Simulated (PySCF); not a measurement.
# C8H16O at 2 levels of theory: results, times and hardware

C8H16O (SMILES CCC1CCCCCO1) has 25 atoms, and is taken here as neutral and with spin multiplicity 1. A run at the PBE0/6-31G* level (158 basis functions) finished in 10 s in PySCF, on 1 thread of an Arm Neoverse V2. Every run below took under a minute.

Neighbour distances: C–O 1.41 to 1.42 Å, C–C 1.52 to 1.54 Å, C–H 1.09 to 1.10 Å. Single point, computed with PySCF 2.14.0 (with in-house routines). Settings: 6-31G* (158 functions); density fitting. PBE0 took 10 s on 1 thread of an Arm Neoverse V2. Result: energy −389.23601 hartree, HOMO–LUMO gap 9.31 eV, dipole 1.22 D.

The geometry is the same as above. NMR calculation, run with PySCF 2.14.0 (with in-house routines). Settings: 6-31G* (158 functions); density fitting. KT3 took 35 s on 1 thread of an Arm Neoverse V2. Result: mean C shielding 153.8 ppm, mean H shielding 30.57 ppm, HOMO–LUMO gap 6.95 eV.

Times are wall-clock times, each measured once on a shared host, where other jobs can slow it. Results belong to these settings; their convergence is not shown here.
